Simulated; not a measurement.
What PBE and r²SCAN cost for KTiBr3

The system is a crystal of composition KTiBr3. A run at the r²SCAN level (10 atoms, 5×5×6 k mesh) took 3.7 min, on 1 thread of an AMD EPYC 7R43 (Zen 3), building on an earlier run.

Starting cell: 10 atoms, space group P6_3/mmc, edges of 7.530, 7.530 and 6.252 Å, angles of 90°, 90° and 60°, 30.70 Å³ per atom. Relaxation of cell and atoms, computed with an electronic-structure code. Further output: DOS, Bader charges, populations and fields on a grid. Settings: plane waves to 420 eV with PAW; a 5×5×6 k mesh; no spin polarisation; started from an earlier run. PBE took 55 s on 2 threads of an AMD EPYC 9R45 (Zen 5). Result: relaxed volume 29.68 Å³/atom, no gap.

Another cell: 10 atoms, space group P6_3/mmc, edges of 7.559, 7.559 and 6.276 Å, angles of 90°, 90° and 60°, 31.06 Å³ per atom. Single point with forces, stress, bands on a path, DOS, Bader charges, populations and fields on a grid, run with an electronic-structure code. Settings: plane waves to 500 eV with PAW; a 5×5×6 k mesh; no spin polarisation; started from an earlier run. r²SCAN took 3.7 min on 1 thread of an AMD EPYC 7R43 (Zen 3). Result: no gap, pressure −0.9 GPa, largest force 0.264 eV/Å.

The r²SCAN run was launched with:
    dft run input.yaml --threads 1 --pin off --max-ram 2560MiB --backend cpu --events-out ev --progress --plain --runs-dir out

Each time is the wall time of a single run on a host shared with other jobs, which makes it rough. The program was a development build of December 2026, and later builds may differ in speed. The results hold for the settings shown, and need not be converged.
